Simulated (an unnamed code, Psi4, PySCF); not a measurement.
# The cost of calculations on C2H8Ge

C2H8Ge (SMILES C[CH2][GeH3]) has 11 atoms, and is taken here as neutral and with spin multiplicity 1. A run at the CCSD(T)/def2-QZVPP level (443 basis functions) needed 23 s in the unnamed code, on one NVIDIA H100 GPU and 2 threads of an AMD EPYC 7R13 (Zen 3).

Neighbour distances: Ge–C 1.96 Å, C–C 1.52 Å, Ge–H 1.54 Å, C–H 1.09 Å. Single points, run with the unnamed code.

| Method | Basis | Energy (hartree) | Correlation energy (hartree) | HOMO–LUMO gap (eV) | Dipole (D) | Wall time | Hardware | Notes |
| --- | --- | --- | --- | --- | --- | --- | --- | --- |
| LDA | def2-TZVPP (222 functions) | −2154.09035 | – | 6.99 | – | 0.90 s | 4 threads, Arm Neoverse V2 |  |
| revPBE-D4 | def2-TZVPP (222 functions) | −2157.88373 | – | 7.16 | – | 1.4 s | 4 threads, Arm Neoverse V2 |  |
| B97M-V | def2-TZVPP (222 functions) | −2157.66747 | – | 7.58 | – | 7.0 s | 4 threads, Arm Neoverse V2 |  |
| r²SCAN-D4 | def2-TZVPP (222 functions) | −2157.98845 | – | 7.90 | 0.88 | 3.5 s | 4 threads, Arm Neoverse V2 | also forces |
| BHLYP-D4 | def2-TZVPP (222 functions) | −2157.98354 | – | 10.90 | – | 2.0 s | 4 threads, Arm Neoverse V2 |  |
| HSE06-D4 | def2-TZVPP (222 functions) | −2157.68393 | – | 8.34 | – | 2.1 s | 4 threads, Arm Neoverse V2 |  |
| PBE0-D4 | def2-TZVPP (222 functions) | −2157.68972 | – | 9.11 | – | 1.9 s | 4 threads, Arm Neoverse V2 |  |
| B2PLYP | def2-TZVPP (222 functions) | −2157.59741 | – | – | – | 3.3 s | 4 threads, Arm Neoverse V2 | 11 frozen orbitals |
| MP2 | def2-QZVPP (443 functions) | −2156.74374 | −0.91545 | – | – | 16 s | 4 threads, Arm Neoverse V2 | 11 frozen orbitals |
| RPA@PBE | def2-TZVPP (222 functions) | −2156.80162 | −1.06643 | – | – | 3.2 s | 4 threads, Arm Neoverse V2 | 11 frozen orbitals |
| CCSD(T) | def2-TZVPP (222 functions) | −2156.47434 | −0.69214 | – | – | 76 s | 4 threads, Arm Neoverse V2 | 11 frozen orbitals |
| CCSD(T) | def2-QZVPP (443 functions) | −2156.78734 | −0.95905 | – | – | 23 s | 1 × NVIDIA H100 + 2 threads, AMD EPYC 7R13 (Zen 3) | 11 frozen orbitals |

At the same numerical settings on the same kind of machine, B2PLYP/def2-TZVPP took about 2.3 times as long as revPBE-D4/def2-TZVPP, RPA@PBE/def2-TZVPP about 2.2 times and CCSD(T)/def2-TZVPP about 52 times. No ratio to revPBE-D4/def2-TZVPP is drawn for r²SCAN-D4/def2-TZVPP, MP2/def2-QZVPP or CCSD(T)/def2-QZVPP, since the runs differ in hardware or settings. MP2/def2-QZVPP gives 95 % of the correlation energy of CCSD(T)/def2-QZVPP.

Neighbour distances: Ge–C 1.96 Å, C–C 1.52 Å, Ge–H 1.54 Å, C–H 1.09 Å. Single points, computed with PySCF 2.14.0. Settings: def2-TZVPP (222 functions); density fitting. Each one ran with 2 threads of an Intel Xeon Platinum 8488C (Sapphire Rapids).

| Method | Energy (hartree) | HOMO–LUMO gap (eV) | Dipole (D) | Notes |
| --- | --- | --- | --- | --- |
| PBE-D4 | −2157.61410 | 7.10 | 0.88 |  |
| r²SCAN-D4 | −2157.98849 | 7.90 | 0.88 |  |
| ωB97M-V | −2157.86851 | 12.81 | 0.82 |  |
| PBE-QIDH | −2157.29622 | – | – | 16 frozen orbitals |

Neighbour distances: Ge–C 1.96 Å, C–C 1.52 Å, Ge–H 1.54 Å, C–H 1.09 Å. Single points, run with Psi4 1.11. Settings: density fitting. Each run used 2 threads of an AMD EPYC 9R45 (Zen 5).

| Method | Basis | Energy (hartree) | Correlation energy (hartree) | HOMO–LUMO gap (eV) | Dipole (D) | Notes |
| --- | --- | --- | --- | --- | --- | --- |
| PBE-D4 | def2-TZVPP (222 functions) | −2157.61411 | – | 7.10 | 0.88 |  |
| r²SCAN-D4 | def2-TZVPP (222 functions) | −2157.98835 | – | 7.90 | 0.88 |  |
| B3LYP-D4 | def2-TZVPP (222 functions) | −2158.11878 | – | 8.61 | 0.86 |  |
| MP2 | def2-QZVPP (443 functions) | −2156.74345 | −0.91521 | – | – | 11 frozen orbitals; density fitting for correlation |
| CCSD(T) | def2-TZVPP (222 functions) | −2156.47469 | −0.69253 | – | – | 11 frozen orbitals; density fitting for correlation |

No ratio to PBE-D4/def2-TZVPP is drawn for the higher levels, since the runs differ in settings.

The CCSD(T)/def2-QZVPP run was launched with `dft run in.yaml --threads 2 --pin off --events-out ev --progress --plain --max-ram 20480MiB --backend cuda --devices 0, --max-vram 18GiB`.

Each time is the wall time of a single run on a shared host, where other jobs can slow it. Other jobs may have used the GPU too. The times of the unnamed code are those of a development build of December 2026. Unless noted, its times include a search for a lower state from other starts. Results belong to these settings; their convergence is not shown here.
